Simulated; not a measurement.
SnH5SCl at 2 levels of theory: results, times and hardware

SnH5SCl has 8 atoms, and is taken here as neutral and with spin multiplicity 1. A geometry optimisation at the BHLYP/def2-SVP level (87 basis functions) took 22 s, on 2 threads of an Arm Neoverse V1. Every run below took under a minute.

Neighbour distances at the start: Sn–S 2.44 Å, Sn–H 1.70 to 1.71 Å, Cl–H 1.33 Å, S–H 1.34 Å. No bond of normal length joins SnH4S and HCl, which come within 2.60 Å. Geometry optimisation, run with an electronic-structure code. Settings: def2-SVP (87 functions); core potential. BHLYP took 22 s on 2 threads of an Arm Neoverse V1. Result: energy −1075.34446 hartree, dipole 2.59 D.

Neighbour distances at the start: Sn–S 2.45 Å, Sn–H 1.71 to 1.73 Å, Cl–H 1.34 Å, S–H 1.36 Å. No bond of normal length joins SnH4S and HCl, which come within 2.59 Å. Geometry optimisation, run with an electronic-structure code. Settings: def2-SVP (87 functions); core potential. PBE took 26 s on 2 threads of an Intel Xeon 6975P-C (Granite Rapids). Result: energy −1075.04396 hartree, dipole 2.77 D.

The BHLYP run was launched with:
    dft run input.yaml --threads 2 --pin off --max-ram 3072MiB --backend cpu --events-out ev --progress --plain --runs-dir out

Each time is the wall time of a single run on a host shared with other jobs, which makes it rough. The program was a development build of December 2026, and later builds may differ in speed. Unless noted, its times include a search for a lower state from other starts. The results hold for the settings shown, and need not be converged.
